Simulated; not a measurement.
# C2H6AlFSi: results and run times by method

C2H6AlFSi (SMILES FC=[C]([AlH2])[SiH3]) has 11 atoms, and is taken here as neutral and with spin multiplicity 3, which need not be its ground state. A run at the ωB97M-V/pcseg-2 level (242 basis functions) took 25 s, on 4 threads of an Intel Xeon Platinum 8375C (Ice Lake).

Neighbour distances include: Si–C 1.86 Å, Al–C 1.93 Å, C–F 1.34 Å, C–C 1.33 Å. Single points, computed with an electronic-structure code. Settings: unrestricted. Each run used 4 threads of an Intel Xeon Platinum 8375C (Ice Lake).

| Method | Basis | Energy (hartree) | Dipole (D) | Wall time | Notes |
| --- | --- | --- | --- | --- | --- |
| r²SCANh-D4 | def2-mTZVPP (141 functions) | −711.32490 | 0.79 | 6.5 s | also forces |
| ωB97M-V | pcseg-2 (242 functions) | −711.37137 | – | 25 s |  |

No cost ratio is given, since the runs differ in settings.

The ωB97M-V/pcseg-2 run was launched with `dft run in.yaml --threads 4 --pin off --events-out ev --progress --plain --max-ram 10444MiB`.

Times are wall-clock times, each measured once on a shared host, where other jobs can slow it. The times of the program are those of a development build of December 2026. Unless noted, its times include a search for a lower state from other starts. Results belong to these settings; their convergence is not shown here.
